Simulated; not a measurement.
# Ga4S5 at 3 levels of theory: results, times and hardware

Ga4S5 has 9 atoms, and is taken here as neutral and with spin multiplicity 1. A run at the PBE0-D4/def2-TZVP level (377 basis functions) took 30 s, on 4 threads of an Arm Neoverse V2, building on an earlier run. Every run below took under a minute.

Neighbour distances: Ga–S 2.17 to 2.74 Å, S–S 2.12 Å. Single points, computed with an electronic-structure code. Settings: def2-TZVP (377 functions); no search from other starts; started from an earlier run. Each run used 4 threads of an Arm Neoverse V2.
- PBE-D4 (also forces): 11 s; energy −9688.77574 hartree, HOMO–LUMO gap 2.04 eV, dipole 1.86 D
- r²SCAN-D4: 22 s; energy −9690.56545 hartree, HOMO–LUMO gap 2.34 eV
- PBE0-D4: 30 s; energy −9689.06311 hartree, HOMO–LUMO gap 3.75 eV

No ratio to PBE-D4 is drawn for r²SCAN-D4 or PBE0-D4, since the runs differ in settings.

The PBE0-D4 run was launched with `dft run in.yaml --threads 4 --pin off --events-out ev --progress --plain --max-ram 6963MiB`.

Times are wall-clock times, each measured once on a host shared with other jobs, which makes it rough. The times of the program are those of a development build of December 2026. The results hold for the settings shown, and need not be converged.
